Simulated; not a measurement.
# How long does HSE06 take for Si15C15As?

The system is a supercell of composition Si15C15As with a charge of +1 per cell. A run at the HSE06 level (31 atoms, 1×1×1 shifted k mesh) needed 5.0 s, on 8 threads of an AMD EPYC 9R45 (Zen 5), building on an earlier run. Every run below took under ten seconds.

Cell: 31 atoms, edges of 6.188, 6.188 and 10.129 Å, angles of 90°, 90° and 120°, 10.83 Å³ per atom. Single points with forces, computed with an electronic-structure code. Settings: a 1×1×1 shifted k mesh; no spin polarisation. Hardware for each run: 8 threads of an AMD EPYC 9R45 (Zen 5).

| Method | Basis | Gap (eV) | Largest force (eV/Å) | Wall time | Notes |
| --- | --- | --- | --- | --- | --- |
| LDA | PAW (an earlier set), 420 eV | 1.64 | 0.259 | 0.77 s |  |
| PBE | PAW (an earlier set), 550 eV | 1.66 | 0.019 | 0.98 s |  |
| r²SCAN | PAW (an earlier set), 500 eV | 1.84 | 0.394 | 1.3 s |  |
| HSE06 | PAW (an earlier set), 420 eV | – | 0.479 | 5.0 s | started from an earlier run; also populations and analysis of states |

No ratio to PBE is drawn for r²SCAN or HSE06, since the runs differ in settings. At one k point in this cell, the results of HSE06 may be off.

The HSE06 run was launched with `dft run input.yaml --threads 8 --pin off --max-ram 18841MiB --backend cpu --events-out ev --progress --plain --runs-dir out`.

Each time is the wall time of a single run on a shared host, where other jobs can slow it. The program was a development build of December 2026, and later builds may differ in speed. Gaps lie between the cell's highest filled and lowest empty level on the k mesh. The 1×1×1 mesh is coarse, and a denser one would cost more. Results belong to these settings; their convergence is not shown here.
